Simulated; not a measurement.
NaNO2 at 2 levels of theory: results, times and hardware

NaNO2 has 4 atoms, and is taken here as neutral and with spin multiplicity 3, which need not be its ground state. A run at the CCSD(T)/def2-TZVPP level (125 basis functions) took 26 s, on 2 threads of an Intel Xeon at 2.7 GHz.

Neighbour distances: Na–O 2.20 Å, Na–N 2.44 Å, N–O 1.29 Å. Single point, computed with an electronic-structure code. Settings: def2-TZVPP (125 functions); unrestricted. CCSD(T) (4 frozen orbitals) took 26 s on 2 threads of an Intel Xeon at 2.7 GHz. Result: energy −366.85288 hartree, correlation energy −0.84434 hartree.

Another geometry was used too. Neighbour distances: Na–O 2.21 Å, Na–N 2.61 Å, N–O 1.26 Å. Single point, computed with an electronic-structure code. Settings: def2-TZVPD (152 functions); unrestricted. PBE0 took 6.6 s on 2 threads of an Intel Xeon at 2.7 GHz. Result: energy −367.14251 hartree.

The CCSD(T)/def2-TZVPP run was launched with:
    dft run input.yaml --threads 2 --pin off --max-ram 4350MiB --events-out events.jsonl --progress --plain --runs-dir runs

Times are wall-clock times, each measured once on a host shared with other jobs, which makes it rough. The times of the program are those of a development build of December 2026. Unless noted, its times include a search for a lower state from other starts. Results belong to these settings; their convergence is not shown here.
